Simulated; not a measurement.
# The cost of calculations on C2H8NSc

C2H8NSc has 12 atoms, and is taken here as neutral and with spin multiplicity 1. A run at the r²SCAN-D4/def2-SVP level (113 basis functions) took 1.4 s, on 2 threads of an Intel Xeon Platinum 8488C (Sapphire Rapids). Every run below took under ten seconds.

Neighbour distances include: Sc–C 2.55 Å, C–N 1.30 Å, C–C 1.49 Å, Sc–H 1.80 to 1.82 Å. Single points, run with an electronic-structure code. Each one ran with 2 threads of an Intel Xeon Platinum 8488C (Sapphire Rapids).

| Method | Basis | Energy (hartree) | HOMO–LUMO gap (eV) | Wall time | Notes |
| --- | --- | --- | --- | --- | --- |
| r²SCAN-D4 | def2-SVP (113 functions) | −896.06442 | 2.53 | 1.4 s | no search from other starts |
| HF | STO-3G (41 functions) | −885.28870 | – | 0.24 s |  |

No cost ratio is given, since the runs differ in settings.

The r²SCAN-D4/def2-SVP run was launched with `dft run input.yaml --threads 2 --pin off --max-ram 5220MiB --events-out events.jsonl --progress --plain --runs-dir runs`.

Times are wall-clock times, each measured once on a shared host, where other jobs can slow it. The times of the program are those of a development build of December 2026. Unless noted, its times include a search for a lower state from other starts. Results belong to these settings; their convergence is not shown here.
